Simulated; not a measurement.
# Timings for GaSi52: r²SCAN and HSE06

The system is a supercell of composition GaSi52. A run at the HSE06 level (53 atoms, 1×1×1 shifted k mesh) needed 27 s, on one NVIDIA H100 GPU and 4 threads of an AMD EPYC 7R13 (Zen 3), building on an earlier run. Every run below took under a minute.

Cell: 53 atoms, edges of 11.603 Å, angles of 60°, 20.84 Å³ per atom. Single points with forces, run with an electronic-structure code. Settings: spin-polarised; total moment held. Hardware for each run: one NVIDIA H100 GPU and 4 threads of an AMD EPYC 7R13 (Zen 3).
- r²SCAN (plane waves to 500 eV with PAW (an earlier set); 2×2×2 shifted mesh): 4.8 s; no gap, largest force 0.181 eV/Å, net moment 1.00 μB
- HSE06 (plane waves to 420 eV with PAW (an earlier set); 1×1×1 shifted mesh; started from an earlier run; also populations, field gradients and analysis of states): 27 s; largest force 0.407 eV/Å

No ratio is drawn from the two times, since the runs differ in settings. At one k point in this cell, the results of HSE06 may be off.

Each time is the wall time of a single run on a shared host, where other jobs can slow it. Other jobs may have used the GPU too. The program was a development build of December 2026, and later builds may differ in speed. With spin, its times can include a search for a lower state. The results hold for the settings shown, and need not be converged.
